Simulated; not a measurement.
# The cost of calculations on GaNH2TeS

GaNH2TeS has 6 atoms, and is taken here as neutral and with spin multiplicity 1. A run at the r²SCAN-D4/def2-SVP level (100 basis functions) needed 8.4 s, on 1 thread of an AMD EPYC (Zen 3). Every run below took under a minute.

Neighbour distances include: Te–S 2.29 Å, N–Te 1.96 Å, Ga–S 2.81 Å, Ga–N 2.08 Å. Single points, run with an electronic-structure code. Each run used 1 thread of an AMD EPYC (Zen 3).
- r²SCAN-D4 (def2-SVP, 100 functions; no search from other starts; core potential): 8.4 s; energy −2646.63041 hartree
- HF (STO-3G, 61 functions): 24 s; energy −8895.96418 hartree

No ratio is drawn from the two times, since the runs differ in settings.

The r²SCAN-D4/def2-SVP run was launched with `dft run input.yaml --threads 1 --pin off --max-ram 2610MiB --events-out events.jsonl --progress --plain --runs-dir runs`.

Times are wall-clock times, each measured once on a host shared with other jobs, which makes it rough. The program was a development build of December 2026, and later builds may differ in speed. Unless noted, its times include a search for a lower state from other starts. The results hold for the settings shown, and need not be converged.
